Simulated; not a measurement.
# The cost of calculations on CH4OSi2

CH4OSi2 has 8 atoms, and is taken here as neutral and with spin multiplicity 1. A run at the CCSD(T)/def2-TZVPP level (202 basis functions) took 44 s, on 2 threads of an Arm Neoverse V2. Every run below took under a minute.

Neighbour distances include: Si–Si 2.66 Å, Si–O 1.75 to 2.04 Å, Si–C 1.75 to 1.78 Å, Si–H 1.49 Å. Single points, run with an electronic-structure code. Settings: def2-TZVPP (202 functions). Each run used 2 threads of an Arm Neoverse V2.

| Method | Energy (hartree) | Correlation energy (hartree) | HOMO–LUMO gap (eV) | Wall time | Notes |
| --- | --- | --- | --- | --- | --- |
| PBE-D4 | −694.34653 | – | – | 1.9 s |  |
| r²SCAN-D4 | −694.65759 | – | – | 4.2 s |  |
| B3LYP-D4 | −694.82674 | – | – | 2.4 s |  |
| PBE0-D4 | −694.40317 | – | 5.25 | 2.7 s |  |
| ωB97M-V | −694.69597 | – | – | 8.5 s |  |
| CCSD(T) | −693.66416 | −0.68893 | – | 44 s | 12 frozen orbitals |

At the same numerical settings on the same kind of machine, r²SCAN-D4 took about 2.2 times as long as PBE-D4, ωB97M-V about 4.5 times and CCSD(T) about 23 times.

The CCSD(T) run was launched with `dft run in.yaml --threads 2 --pin off --events-out ev --progress --plain --max-ram 4352MiB`.

Times are wall-clock times, each measured once on a shared host, where other jobs can slow it. The program was a development build of December 2026, and later builds may differ in speed. Unless noted, its times include a search for a lower state from other starts. The results hold for the settings shown, and need not be converged.
